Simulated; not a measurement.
# Timings for CH6AuNO: revPBE and r²SCAN50

CH6AuNO (SMILES C[O][Au-][NH3+]) has 10 atoms, and is taken here as neutral and with spin multiplicity 3, which need not be its ground state. A run at the r²SCAN50/def2-TZVP level (169 basis functions) finished in 30 s, on 4 threads of an Intel Xeon Platinum 8488C (Sapphire Rapids).

Neighbour distances include: Au–O 1.95 Å, Au–N 2.07 Å, C–O 1.39 Å, N–H 1.01 to 1.02 Å. Single points, computed with an electronic-structure code. Settings: core potential. Hardware for each run: 4 threads of an Intel Xeon Platinum 8488C (Sapphire Rapids).

| Method | Basis | Energy (hartree) | Dipole (D) | Wall time | Notes |
| --- | --- | --- | --- | --- | --- |
| revPBE | def2-mTZVPP (133 functions) | −307.39029 | – | 0.80 s | unrestricted; no search from other starts |
| r²SCAN50 | def2-TZVP (169 functions) | −307.23749 | 0.76 | 30 s | restricted open-shell; scalar-relativistic; also forces |

No ratio is drawn from the two times, since the runs differ in settings.

The r²SCAN50/def2-TZVP run was launched with `dft run in.yaml --threads 4 --pin off --events-out ev --progress --plain --max-ram 10444MiB`.

Times are wall-clock times, each measured once on a shared host, where other jobs can slow it. The program was a development build of December 2026, and later builds may differ in speed. Unless noted, its times include a search for a lower state from other starts. The results hold for the settings shown, and need not be converged.
